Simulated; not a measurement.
# Si31SbH at 4 levels of theory: results, times and hardware

The system is a supercell of composition Si31SbH with a charge of +1 per cell. A run at the HSE06 level (33 atoms, 1×1×1 shifted k mesh) needed 64 s, on 8 threads of an Arm Neoverse V1, building on an earlier run. Every run below took under five minutes.

Cell: 33 atoms, edges of 9.474 Å, angles of 109.5°, 19.84 Å³ per atom. Single points with forces, computed with an electronic-structure code. Settings: a 1×1×1 shifted k mesh; spin-polarised; total moment held. Each one ran with 8 threads of an Arm Neoverse V1.

| Method | Basis | Gap (eV) | Largest force (eV/Å) | Net moment (μB) | Wall time | Notes |
| --- | --- | --- | --- | --- | --- | --- |
| LDA | PAW (an earlier set), 420 eV | 0.14 | 0.103 | 1.00 | 6.1 s |  |
| PBE | PAW (an earlier set), 550 eV | 0.21 | 0.007 | 1.00 | 8.8 s |  |
| r²SCAN | PAW (an earlier set), 500 eV | 0.39 | 0.309 | 1.00 | 15 s |  |
| HSE06 | PAW (an earlier set), 420 eV | – | 0.265 | – | 64 s | started from an earlier run; also populations, field gradients and analysis of states |

No ratio to PBE is drawn for r²SCAN or HSE06, since the runs differ in settings. At one k point in this cell, the results of HSE06 may be off.

The HSE06 run was launched with `dft run input.yaml --threads 8 --pin off --max-ram 19783MiB --backend cpu --events-out ev --progress --plain --runs-dir out`.

Each time is the wall time of a single run on a shared host, where other jobs can slow it. The program was a development build of December 2026, and later builds may differ in speed. With spin, its times can include a search for a lower state. Gaps lie between the cell's highest filled and lowest empty level on the k mesh. The 1×1×1 mesh is coarse, and a denser one would cost more. The results hold for the settings shown, and need not be converged.
